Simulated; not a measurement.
# How long does PBE0 take for Au2O2?

Au2O2 has 4 atoms, and is taken here with a charge of −1 and with spin multiplicity 2. A run at the PBE0-D4/def2-TZVPD level (166 basis functions) took 23 s, on 4 threads of an Intel Xeon at 2.5 GHz, building on an earlier run. Every run below took under a minute.

Neighbour distances: Au–Au 3.33 Å, Au–O 1.86 to 2.00 Å. Single points, computed with an electronic-structure code. Settings: def2-TZVPD (166 functions); unrestricted; no search from other starts; core potential; started from an earlier run. Hardware for each run: 4 threads of an Intel Xeon at 2.5 GHz.

| Method | Energy (hartree) | Wall time | Notes |
| --- | --- | --- | --- |
| PBE-D4 | −421.94317 | 7.5 s | also forces |
| r²SCAN-D4 | −422.04073 | 13 s |  |
| LC-ωPBE | −421.88784 | 18 s |  |
| PBE0-D4 | −421.79890 | 23 s |  |
| r²SCAN0-D4 | −421.86018 | 32 s |  |

No ratio to PBE-D4 is drawn for the higher levels, since the runs differ in settings. ⟨S²⟩ of the unrestricted determinant reaches 0.96, against 0.75 for a pure spin state.

The PBE0-D4 run was launched with `dft run in.yaml --threads 4 --pin off --events-out ev --progress --plain --max-ram 3916MiB`.

Each time is the wall time of a single run on a shared host, where other jobs can slow it. The times of the program are those of a development build of December 2026. The results hold for the settings shown, and need not be converged.
